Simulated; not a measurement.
# Timings for CaZn5: PBE and r²SCAN

The system is a crystal of composition CaZn5. A relaxation of cell and atoms at the r²SCAN level (6 atoms, 12×12×10 k mesh) took 4.3 min, on 1 thread of an Arm Neoverse V2. Every run below took under five minutes.

Starting cell: 6 atoms, space group P6/mmm, edges of 5.307, 5.307 and 4.194 Å, angles of 90°, 90° and 120°, 17.05 Å³ per atom. Relaxations of cell and atoms, run with an electronic-structure code. Settings: a 12×12×10 k mesh; no spin polarisation.
- PBE (plane waves to 420 eV with PAW): 3.1 min on 1 thread of an Arm Neoverse V1; relaxed volume 17.78 Å³/atom, no gap
- r²SCAN (plane waves to 500 eV with PAW): 4.3 min on 1 thread of an Arm Neoverse V2; relaxed volume 17.03 Å³/atom, no gap

No cost ratio is given, since the runs differ in hardware and settings.

The r²SCAN run was launched with `dft run input.yaml --threads 1 --pin off --max-ram 2560MiB --backend cpu --events-out ev --progress --plain --runs-dir out`.

Times are wall-clock times, each measured once on a shared host, where other jobs can slow it. The program was a development build of December 2026, and later builds may differ in speed. Results belong to these settings; their convergence is not shown here.
